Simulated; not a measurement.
# What PBE and CCSD(T) cost for Ag2S2

Ag2S2 has 4 atoms, and is taken here with a charge of −1 and with spin multiplicity 4, which need not be its ground state. A run at the CCSD(T)/def2-SVPD level (122 basis functions) finished in 3.2 min, on 4 threads of an Arm Neoverse V2, building on an earlier run.

Neighbour distances: Ag–Ag 3.25 Å, Ag–S 2.47 Å. Single points, run with an electronic-structure code. Settings: unrestricted; no search from other starts. Each one ran with 4 threads of an Arm Neoverse V2.

| Method | Basis | Energy (hartree) | Correlation energy (hartree) | Wall time | Notes |
| --- | --- | --- | --- | --- | --- |
| PBE-D4 | def2-TZVPD (172 functions) | −1090.17162 | – | 4.7 s | core potential; started from an earlier run |
| revPBE-D4 | def2-TZVPD (172 functions) | −1090.45947 | – | 4.8 s | core potential; started from an earlier run |
| r²SCAN-D4 | def2-TZVPD (172 functions) | −1090.51850 | – | 13 s | core potential; started from an earlier run |
| HF | STO-3G (72 functions) | −11079.55042 | – | 5.5 s |  |
| B3LYP-D4 | def2-TZVPD (172 functions) | −1090.60719 | – | 16 s | core potential; started from an earlier run |
| BHLYP-D4 | def2-TZVPD (172 functions) | −1090.24281 | – | 18 s | core potential; started from an earlier run |
| PBE0-D4 | def2-TZVPD (172 functions) | −1090.16456 | – | 32 s | core potential; started from an earlier run |
| B2PLYP | def2-TZVPD (172 functions) | −1089.89710 | – | 19 s | 10 frozen orbitals; core potential; started from an earlier run |
| MP2 | def2-TZVPD (172 functions) | −1088.63080 | −1.28218 | 9.0 s | 10 frozen orbitals; core potential; started from an earlier run |
| RPA@PBE | def2-TZVPD (172 functions) | −1089.12107 | −1.91427 | 8.0 s | 10 frozen orbitals; core potential; started from an earlier run |
| CCSD(T) | def2-SVPD (122 functions) | −1088.01678 | −0.99272 | 3.2 min | 10 frozen orbitals; core potential; started from an earlier run |

No ratio to PBE-D4/def2-TZVPD is drawn for the higher levels, because of different settings or a start from an earlier run. The highest filled level lies above zero in at least one run, where the extra charge is then held only by the finite basis. ⟨S²⟩ of the unrestricted determinant reaches 4.04, against 3.75 for a pure spin state. The T1 diagnostic reaches 0.063, so coupled cluster is less dependable here than usual.

The CCSD(T)/def2-SVPD run was launched with `dft run in.yaml --threads 4 --pin off --events-out ev --progress --plain --max-ram 3916MiB`.

Times are wall-clock times, each measured once on a shared host, where other jobs can slow it. The program was a development build of December 2026, and later builds may differ in speed. Results belong to these settings; their convergence is not shown here.
